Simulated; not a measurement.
# What PBE and CCSD(T) cost for C2H3Te

C2H3Te (SMILES [CH+]1C[Te]1) has 6 atoms, and is taken here with a charge of +1 and with spin multiplicity 1. A run at the CCSD(T)/def2-TZVPP level (154 basis functions) took 31 s, on 2 threads of an Intel Xeon Platinum 8488C (Sapphire Rapids).

Neighbour distances: C–Te 1.94 to 2.23 Å, C–C 1.43 Å, C–H 1.09 Å. Single points, computed with an electronic-structure code. Settings: def2-TZVPP (154 functions); core potential. Hardware for each run: 2 threads of an Intel Xeon Platinum 8488C (Sapphire Rapids).
- PBE-D4: 1.1 s; energy −345.60645 hartree
- r²SCAN-D4: 1.9 s; energy −345.76466 hartree
- B3LYP-D4: 2.2 s; energy −345.80307 hartree
- PBE0-D4: 2.1 s; energy −345.62172 hartree, HOMO–LUMO gap 4.37 eV
- ωB97M-V: 6.5 s; energy −345.63282 hartree
- CCSD(T) (6 frozen orbitals): 31 s; energy −344.95830 hartree, correlation energy −0.80605 hartree

On like hardware and at like settings, r²SCAN-D4 took about 1.7 times as long as PBE-D4, ωB97M-V about 5.9 times and CCSD(T) about 28 times.

The CCSD(T) run was launched with `dft run in.yaml --threads 2 --pin off --events-out ev --progress --plain --max-ram 4352MiB`.

Times are wall-clock times, each measured once on a shared host, where other jobs can slow it. The times of the program are those of a development build of December 2026. Unless noted, its times include a search for a lower state from other starts. Results belong to these settings; their convergence is not shown here.
